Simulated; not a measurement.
# Timings for C3H11BSe: BLYP, CCSD(T) and more

C3H11BSe has 16 atoms, and is taken here as neutral and with spin multiplicity 1. A run at the CCSD(T)/def2-SVP level (143 basis functions) needed 15 s, on 4 threads of an Intel Xeon Platinum 8488C (Sapphire Rapids). Every run below took under a minute.

Neighbour distances: B–C 1.58 Å, Se–H 1.47 Å, C–H 1.09 to 1.10 Å. No bond of normal length joins C3H9B and H2Se, which come within 3.05 Å. Single points, run with an electronic-structure code. Hardware for each run: 4 threads of an Intel Xeon Platinum 8488C (Sapphire Rapids).

| Method | Basis | Energy (hartree) | Correlation energy (hartree) | HOMO–LUMO gap (eV) | Dipole (D) | Wall time | Notes |
| --- | --- | --- | --- | --- | --- | --- | --- |
| BLYP-D4 | def2-TZVPP (326 functions) | −2547.36594 | – | 5.02 | – | 2.2 s |  |
| revPBE-D4 | def2-TZVPP (326 functions) | −2547.19359 | – | 5.13 | – | 2.3 s |  |
| B97M-V | def2-TZVPP (326 functions) | −2546.98866 | – | 5.67 | – | 7.5 s |  |
| r²SCAN-D4 | def2-TZVPP (326 functions) | −2547.30104 | – | 5.66 | 0.94 | 4.3 s | also forces |
| HSE06-D4 | def2-TZVPP (326 functions) | −2546.93203 | – | 6.43 | – | 4.1 s |  |
| PBE0-D4 | def2-TZVPP (326 functions) | −2546.94017 | – | 7.21 | – | 3.8 s |  |
| ωB97X-V | def2-TZVPP (326 functions) | −2547.14697 | – | 11.59 | – | 8.5 s |  |
| PBE-QIDH | def2-TZVPP (326 functions) | −2546.59596 | – | – | – | 7.5 s | 13 frozen orbitals |
| MP2 | def2-TZVPP (326 functions) | −2545.53539 | −0.93715 | – | – | 5.5 s | 13 frozen orbitals |
| RPA@PBE | def2-TZVPP (326 functions) | −2546.12504 | −1.58242 | – | – | 7.5 s | 13 frozen orbitals |
| CCSD(T) | def2-SVP (143 functions) | −2545.01783 | −0.87171 | – | – | 15 s | 13 frozen orbitals |

On like hardware and at like settings, PBE-QIDH/def2-TZVPP took about 3.4 times as long as BLYP-D4/def2-TZVPP, MP2/def2-TZVPP about 2.5 times and RPA@PBE/def2-TZVPP about 3.4 times. No ratio to BLYP-D4/def2-TZVPP is drawn for r²SCAN-D4/def2-TZVPP or CCSD(T)/def2-SVP, since the runs differ in settings.

The CCSD(T)/def2-SVP run was launched with `dft run in.yaml --threads 4 --pin off --events-out ev --progress --plain --max-ram 11315MiB`.

Times are wall-clock times, each measured once on a shared host, where other jobs can slow it. The program was a development build of December 2026, and later builds may differ in speed. Unless noted, its times include a search for a lower state from other starts. The results hold for the settings shown, and need not be converged.
